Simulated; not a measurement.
# The cost of calculations on C3H7BN2Si

C3H7BN2Si (SMILES Bc1n[nH]cc1[SiH3]) has 14 atoms, and is taken here as neutral and with spin multiplicity 1. A run at the r²SCAN-D4/def2-SVP level (137 basis functions) finished in 4.5 s, on 2 threads of an AMD EPYC 7R43 (Zen 3). Every run below took under ten seconds.

Neighbour distances include: Si–C 1.87 Å, N–N 1.32 Å, C–N 1.33 to 1.35 Å, C–C 1.37 to 1.43 Å. Single points, computed with an electronic-structure code. Hardware for each run: 2 threads of an AMD EPYC 7R43 (Zen 3).

| Method | Basis | Energy (hartree) | HOMO–LUMO gap (eV) | Wall time | Notes |
| --- | --- | --- | --- | --- | --- |
| r²SCAN-D4 | def2-SVP (137 functions) | −541.88501 | 4.32 | 4.5 s | no search from other starts |
| HF | STO-3G (46 functions) | −533.71683 | – | 0.59 s |  |

No cost ratio is given, since the runs differ in settings.

The r²SCAN-D4/def2-SVP run was launched with `dft run input.yaml --threads 2 --pin off --max-ram 5220MiB --events-out events.jsonl --progress --plain --runs-dir runs`.

Each time is the wall time of a single run on a host shared with other jobs, which makes it rough. The program was a development build of December 2026, and later builds may differ in speed. Unless noted, its times include a search for a lower state from other starts. Results belong to these settings; their convergence is not shown here.
